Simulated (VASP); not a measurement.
# How long does r²SCAN take for Hg2SiO4?

The system is a crystal of composition Hg2SiO4. A run at the r²SCAN level (14 atoms, 5×5×5 k mesh) finished in 22 min in VASP, with 1 MPI rank on an Intel Xeon Platinum 8488C (Sapphire Rapids).

Cell: 14 atoms, space group Fddd, edges of 7.989, 6.575 and 6.512 Å, angles of 75.2°, 52.7° and 52°, 15.05 Å³ per atom. Single points with forces, stress and field gradients, computed with VASP 6.6.1. Settings: plane waves to 520 eV with PAW (Hg, O, Si); a 5×5×5 k mesh; no spin polarisation.

| Method | Gap (eV) | Pressure (GPa) | Largest force (eV/Å) | Wall time | Hardware |
| --- | --- | --- | --- | --- | --- |
| PBE | 1.25 | −0.1 | 0.068 | 8.1 min | 1 MPI rank, AMD EPYC 9R45 (Zen 5) |
| r²SCAN | 1.62 | −4.7 | 0.337 | 22 min | 1 MPI rank, Intel Xeon Platinum 8488C (Sapphire Rapids) |

No ratio is drawn from the two times, since the runs differ in hardware and settings. From PBE to r²SCAN the gap goes from 1.25 to 1.62 eV. The time of r²SCAN includes a first step with PBE, which took 4.5 min.

Each step of the r²SCAN run was launched with `mpirun -np 1 vasp_std > vasp.out`.

Times are wall-clock times, each measured once on a host shared with other jobs, which makes it rough. Gaps are read on the k mesh, which can miss the band edges. The results hold for the settings shown, and need not be converged.
